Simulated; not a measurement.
The cost of calculations on C3H6F2

C3H6F2 (SMILES CC(C)(F)F) has 11 atoms, and is taken here as neutral and with spin multiplicity 3, which need not be its ground state. A run at the CCSD(T)/def2-SVP level (100 basis functions) finished in 5.5 min, on 1 thread of an Arm Neoverse V2. Every run below took under ten minutes.

Neighbour distances: C–F 1.37 Å, C–C 1.50 Å, C–H 1.09 Å. Single points, run with an electronic-structure code. Settings: def2-SVP (100 functions); unrestricted. Each run used 1 thread of an Arm Neoverse V2.

Method   Energy (hartree)  Correlation energy (hartree)  Wall time  Notes
PBE      −316.70029        –                             73 s
SVWN5    −314.68359        –                             26 s
r²SCAN   −316.87970        –                             2.5 min
HF       −315.32803        –                             38 s
B3LYP    −317.03281        –                             58 s
HSE06    −316.68032        –                             77 s
PBE0     −316.69423        –                             90 s
B2PLYP   −316.72624        –                             41 s       5 frozen orbitals
MP2      −316.13931        −0.81128                      29 s       5 frozen orbitals
RPA@PBE  −316.57561        −1.31687                      89 s       5 frozen orbitals
CCSD(T)  −316.20968        −0.88165                      5.5 min    5 frozen orbitals

No ratio to PBE is drawn for the higher levels, because of different settings or searches for a lower state. MP2 gives 92 % of the correlation energy of CCSD(T).

The CCSD(T) run was launched with:
    dft run job.yaml --threads 1 --pin off --max-ram 3480MiB --events-out events.jsonl --progress --plain --runs-dir runs

Each time is the wall time of a single run on a host shared with other jobs, which makes it rough. The program was a development build of December 2026, and later builds may differ in speed. Unless noted, its times include a search for a lower state from other starts. The results hold for the settings shown, and need not be converged.
